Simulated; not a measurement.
# NbMo31S63: results and run times by method

The system is a supercell of composition NbMo31S63. A run at the HSE06 level (95 atoms, 1×1×1 shifted k mesh) finished in 2.7 min, on one NVIDIA H100 GPU and 4 threads of an AMD EPYC 7R13 (Zen 3), building on an earlier run.

Cell: 95 atoms, edges of 12.489, 12.489 and 12.083 Å, angles of 90°, 90° and 120°, 17.18 Å³ per atom. Single points with forces, run with an electronic-structure code. Settings: spin-polarised; total moment held. Each run used one NVIDIA H100 GPU and 4 threads of an AMD EPYC 7R13 (Zen 3).

| Method | Basis | k mesh | Gap (eV) | Largest force (eV/Å) | Net moment (μB) | Wall time | Notes |
| --- | --- | --- | --- | --- | --- | --- | --- |
| PBE | PAW (an earlier set), 420 eV | 2×2×2 shifted | none | 0.106 | 1.00 | 37 s | started from an earlier run; also populations, field gradients and analysis of states |
| r²SCAN | PAW (an earlier set), 500 eV | 1×1×1 shifted | 0.06 | 0.214 | 1.00 | 7.5 s |  |
| HSE06 | PAW (an earlier set), 420 eV | 1×1×1 shifted | – | 0.757 | – | 2.7 min | started from an earlier run; also populations, field gradients and analysis of states |

No ratio to PBE is drawn for r²SCAN or HSE06, since the runs differ in settings. At one k point in this cell, the results of HSE06 may be off.

Times are wall-clock times, each measured once on a host shared with other jobs, which makes it rough. Other jobs may have used the GPU too. The times of the program are those of a development build of December 2026. With spin, its times can include a search for a lower state. Gaps lie between the cell's highest filled and lowest empty level on the k mesh. Results belong to these settings; their convergence is not shown here.
